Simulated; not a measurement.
# C2H7BBrGa at 3 levels of theory: results, times and hardware

C2H7BBrGa (SMILES B[CH2][GaH-]1[CH2][Br+]1) has 12 atoms, and is taken here as neutral and with spin multiplicity 1. A run at the CCSD(T)/def2-SVP level (141 basis functions) took 14 s, on 2 threads of an Intel Xeon 6975P-C (Granite Rapids). Every run below took under a minute.

Neighbour distances include: Ga–Br 2.84 Å, C–Br 1.98 Å, Ga–C 1.98 to 2.00 Å, B–C 1.53 Å. Single points, run with an electronic-structure code. Hardware for each run: 2 threads of an Intel Xeon 6975P-C (Granite Rapids).
- MP2 (def2-TZVPP, 287 functions; 21 frozen orbitals): 8.1 s; energy −4601.14309 hartree, correlation energy −0.96504 hartree
- CCSD(T) (def2-SVP, 141 functions; 21 frozen orbitals): 14 s; energy −4600.38179 hartree, correlation energy −0.88356 hartree

No ratio is drawn from the two times, since the runs differ in settings.

Another geometry was used too. Neighbour distances include: Ga–Br 2.61 Å, C–Br 2.02 Å, Ga–C 2.04 to 2.05 Å, B–C 1.54 Å. Single point, computed with an electronic-structure code. Settings: def2-SVP (141 functions); no search from other starts. r²SCAN-D4 took 1.7 s on 2 threads of an Intel Xeon 6975P-C (Granite Rapids). Result: energy −4603.53547 hartree, HOMO–LUMO gap 5.02 eV.

The CCSD(T)/def2-SVP run was launched with `dft run input.yaml --threads 2 --pin off --max-ram 5220MiB --events-out events.jsonl --progress --plain --runs-dir runs`.

Times are wall-clock times, each measured once on a host shared with other jobs, which makes it rough. The times of the program are those of a development build of December 2026. Unless noted, its times include a search for a lower state from other starts. Results belong to these settings; their convergence is not shown here.
